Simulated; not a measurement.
# How long does CCSD(T) take for Ga2P2?

Ga2P2 has 4 atoms, and is taken here with a charge of −1 and with spin multiplicity 2. A run at the CCSD(T)/def2-SVPD level (124 basis functions) finished in 33 s, on 4 threads of an Arm Neoverse V2, building on an earlier run. Every run below took under a minute.

Neighbour distances: Ga–Ga 2.96 Å, Ga–P 2.17 to 2.33 Å. Single points, computed with an electronic-structure code. Settings: unrestricted; no search from other starts; started from an earlier run. Hardware for each run: 4 threads of an Arm Neoverse V2.
- PBE-D4 (def2-TZVPD, 194 functions; also forces): 4.8 s; energy −4531.63275 hartree
- r²SCAN-D4 (def2-TZVPD, 194 functions): 23 s; energy −4532.44118 hartree
- B3LYP-D4 (def2-TZVPD, 194 functions): 15 s; energy −4532.65543 hartree
- PBE0-D4 (def2-TZVPD, 194 functions): 18 s; energy −4531.75316 hartree
- PBE-QIDH (def2-TZVPD, 194 functions; 28 frozen orbitals): 14 s; energy −4530.88659 hartree
- CCSD(T) (def2-SVPD, 124 functions; 28 frozen orbitals): 33 s; energy −4528.00526 hartree, correlation energy −0.67820 hartree

No ratio to PBE-D4/def2-TZVPD is drawn for the higher levels, since the runs differ in settings.

The CCSD(T)/def2-SVPD run was launched with `dft run in.yaml --threads 4 --pin off --events-out ev --progress --plain --max-ram 4787MiB`.

Each time is the wall time of a single run on a host shared with other jobs, which makes it rough. The program was a development build of December 2026, and later builds may differ in speed. The results hold for the settings shown, and need not be converged.
